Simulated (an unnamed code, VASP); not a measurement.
# CsAgF3 at 2 levels of theory: results, times and hardware

The system is a periodic cell of composition CsAgF3. A run at the r²SCAN level (5 atoms, 4×4×4 shifted k mesh) finished in 4.2 min in VASP, with 1 MPI rank on an AMD EPYC (Zen 5).

Cell: 5 atoms, space group P1, edges of 4.393, 4.314 and 4.375 Å, angles of 92.6°, 89.6° and 91.9°, 16.56 Å³ per atom. Single points with forces and stress, computed with VASP 6.6.1. Settings: a 4×4×4 shifted k mesh; no spin polarisation. Hardware for each run: 1 MPI rank on an AMD EPYC (Zen 5).
- RPBE (plane waves to 600 eV with PAW (Ag, Cs_sv, F)): 64 s; no gap, pressure 11.5 GPa, largest force 2.194 eV/Å
- r²SCAN (plane waves to 660 eV with PAW (Ag, Cs_sv, F)): 4.2 min; no gap, pressure 4.4 GPa, largest force 2.206 eV/Å

No ratio is drawn from the two times, since the runs differ in settings. The forces show that the atoms are well away from equilibrium. The time of r²SCAN includes a first step with PBE, which took 63 s.

The starting cell is the same as above. Relaxation of cell and atoms, run with the unnamed code. Further output: DOS, populations and fields on a grid. Settings: plane waves to 500 eV with PAW; a 4×4×4 shifted k mesh; no spin polarisation; started from an earlier run. r²SCAN result: relaxed volume 17.28 Å³/atom, no gap.

Each step of the r²SCAN (VASP) run was launched with `mpirun -np 1 vasp_std > vasp.out`.

Each time is the wall time of a single run on a shared host, where other jobs can slow it. The unnamed code was a development build of December 2026. The results hold for the settings shown, and need not be converged.
